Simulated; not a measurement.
GaNHOClF: results and run times by method

GaNHOClF (SMILES N=[O+][Ga]([F])[Cl]) has 6 atoms, and is taken here with a charge of +1 and with spin multiplicity 1. A run at the CCSD(T)/def2-SVP level (97 basis functions) took 15 s, on 1 thread of an Intel Xeon at 2.7 GHz. Every run below took under a minute.

Neighbour distances include: Ga–Cl 2.06 Å, Ga–F 1.72 Å, Ga–O 2.11 Å, N–O 1.22 Å. Single points, computed with an electronic-structure code. Each one ran with 1 thread of an Intel Xeon at 2.7 GHz.

Method   Basis                       Energy (hartree)  Correlation energy (hartree)  Wall time  Notes
MP2      def2-TZVPP (197 functions)  −2612.98007       −1.06265                      9.3 s      17 frozen orbitals
CCSD(T)  def2-SVP (97 functions)     −2612.11775       −0.89819                      15 s       17 frozen orbitals

No cost ratio is given, since the runs differ in settings.

Another geometry was used too. Neighbour distances include: Ga–Cl 2.08 Å, Ga–F 1.77 Å, Ga–O 2.29 Å, N–O 1.18 Å. Single point, computed with an electronic-structure code. Settings: def2-SVP (97 functions); no search from other starts. r²SCAN-D4 took 2.7 s on 1 thread of an Intel Xeon at 2.7 GHz. Result: energy −2614.44130 hartree, HOMO–LUMO gap 1.77 eV.

The CCSD(T)/def2-SVP run was launched with:
    dft run input.yaml --threads 1 --pin off --max-ram 2610MiB --events-out events.jsonl --progress --plain --runs-dir runs

Times are wall-clock times, each measured once on a host shared with other jobs, which makes it rough. The times of the program are those of a development build of December 2026. Unless noted, its times include a search for a lower state from other starts. Results belong to these settings; their convergence is not shown here.
